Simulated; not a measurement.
# InGaBHO at 3 levels of theory: results, times and hardware

InGaBHO has 5 atoms, and is taken here as neutral and with spin multiplicity 1. A run at the CCSD(T)/def2-SVP level (91 basis functions) finished in 6.9 s, on 1 thread of an Intel Xeon 6975P-C (Granite Rapids).

Neighbour distances include: In–B 2.46 Å, Ga–O 2.01 Å, Ga–B 2.45 Å, B–O 1.33 Å. Single points, computed with an electronic-structure code. Settings: core potential. Each one ran with 1 thread of an Intel Xeon 6975P-C (Granite Rapids).

| Method | Basis | Energy (hartree) | Correlation energy (hartree) | HOMO–LUMO gap (eV) | Dipole (D) | Wall time | Notes |
| --- | --- | --- | --- | --- | --- | --- | --- |
| PBE0 | def2-TZVPD (196 functions) | −2215.38377 | – | 2.88 | 1.01 | 8.7 s | also forces |
| MP2 | def2-TZVPP (174 functions) | −2213.48147 | −0.80670 | – | – | 8.1 s | 15 frozen orbitals |
| CCSD(T) | def2-SVP (91 functions) | −2212.87039 | −0.56972 | – | – | 6.9 s | 15 frozen orbitals |

No ratio to PBE0/def2-TZVPD is drawn for MP2/def2-TZVPP or CCSD(T)/def2-SVP, since the runs differ in settings.

The CCSD(T)/def2-SVP run was launched with `dft run input.yaml --threads 1 --pin off --max-ram 2610MiB --events-out events.jsonl --progress --plain --runs-dir runs`.

Each time is the wall time of a single run on a shared host, where other jobs can slow it. The times of the program are those of a development build of December 2026. Unless noted, its times include a search for a lower state from other starts. Results belong to these settings; their convergence is not shown here.
